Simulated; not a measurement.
# Timings for C2H5BSe: r²SCAN, CCSD(T) and more

C2H5BSe (SMILES B1CC[Se]1) has 9 atoms, and is taken here as neutral and with spin multiplicity 1. A run at the CCSD(T)/def2-SVP level (99 basis functions) took 5.1 s, on 2 threads of an Intel Xeon Platinum 8488C (Sapphire Rapids).

Neighbour distances include: C–Se 2.00 Å, B–Se 1.93 Å, C–C 1.54 Å, B–C 1.57 Å. Single points, computed with an electronic-structure code. Each run used 2 threads of an Intel Xeon Platinum 8488C (Sapphire Rapids).

| Method | Basis | Energy (hartree) | Correlation energy (hartree) | Wall time | Notes |
| --- | --- | --- | --- | --- | --- |
| MP2 | def2-TZVPP (211 functions) | −2503.91808 | −0.71228 | 3.9 s | 12 frozen orbitals |
| CCSD(T) | def2-SVP (99 functions) | −2503.44939 | −0.65313 | 5.1 s | 12 frozen orbitals |

No cost ratio is given, since the runs differ in settings.

Another geometry was used too. Neighbour distances include: C–Se 1.99 Å, B–Se 1.90 Å, C–C 1.54 Å, B–C 1.58 Å. Single point, computed with an electronic-structure code. Settings: def2-SVP (99 functions); no search from other starts. r²SCAN-D4 took 1.1 s on 2 threads of an Intel Xeon Platinum 8488C (Sapphire Rapids). Result: energy −2505.17793 hartree.

The CCSD(T)/def2-SVP run was launched with `dft run input.yaml --threads 2 --pin off --max-ram 4350MiB --events-out events.jsonl --progress --plain --runs-dir runs`.

Times are wall-clock times, each measured once on a shared host, where other jobs can slow it. The program was a development build of December 2026, and later builds may differ in speed. Unless noted, its times include a search for a lower state from other starts. Results belong to these settings; their convergence is not shown here.
